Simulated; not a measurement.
# The cost of calculations on YbIr2

The system is a crystal of composition YbIr2. A relaxation of cell and atoms at the r²SCAN level (6 atoms, 8×8×8 k mesh) needed 18 s, on 8 threads of an Arm Neoverse V2. Every run below took under a minute.

Starting cell: 6 atoms, space group Fd-3m, edges of 5.300 Å, angles of 60°, 17.54 Å³ per atom. Relaxations of cell and atoms, run with an electronic-structure code. Settings: an 8×8×8 k mesh; no spin polarisation. Each one ran with 8 threads of an Arm Neoverse V2.
- PBE (plane waves to 420 eV with PAW): 10 s; relaxed volume 17.94 Å³/atom, no gap
- r²SCAN (plane waves to 500 eV with PAW; also fields on a grid): 18 s; relaxed volume 17.55 Å³/atom, no gap

No ratio is drawn from the two times, since the runs differ in settings.

The r²SCAN run was launched with `dft run input.yaml --threads 8 --pin off --max-ram 14336MiB --backend cpu --events-out ev --progress --plain --runs-dir out`.

Each time is the wall time of a single run on a shared host, where other jobs can slow it. The program was a development build of December 2026, and later builds may differ in speed. The results hold for the settings shown, and need not be converged.
